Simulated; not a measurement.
How long does HSE06 take for Mg15ZrO16?

The system is a supercell of composition Mg15ZrO16. A run at the HSE06 level (32 atoms, 1×1×1 shifted k mesh) took 51 s, on 8 threads of an Arm Neoverse V2, building on an earlier run. Every run below took under a minute.

Cell: 32 atoms, edges of 7.369 Å, angles of 109.5°, 9.63 Å³ per atom. Single points with forces, run with an electronic-structure code. Settings: a 1×1×1 shifted k mesh; spin-polarised; total moment held. Hardware for each run: 8 threads of an Arm Neoverse V2.

Method  Basis                         Gap (eV)  Largest force (eV/Å)  Net moment (μB)  Wall time  Notes
PBE     PAW (an earlier set), 550 eV  0.36      0.045                 2.00             6.1 s
r²SCAN  PAW (an earlier set), 500 eV  0.80      0.120                 2.00             11 s
HSE06   PAW (an earlier set), 420 eV  1.79      0.050                 2.00             51 s       started from an earlier run; also populations, field gradients and analysis of states

No ratio to PBE is drawn for r²SCAN or HSE06, since the runs differ in settings.

The HSE06 run was launched with:
    dft run input.yaml --threads 8 --pin off --max-ram 19783MiB --backend cpu --events-out ev --progress --plain --runs-dir out

Times are wall-clock times, each measured once on a host shared with other jobs, which makes it rough. The program was a development build of December 2026, and later builds may differ in speed. With spin, its times can include a search for a lower state. Gaps lie between the cell's highest filled and lowest empty level on the k mesh. The 1×1×1 mesh is coarse, and a denser one would cost more. Results belong to these settings; their convergence is not shown here.
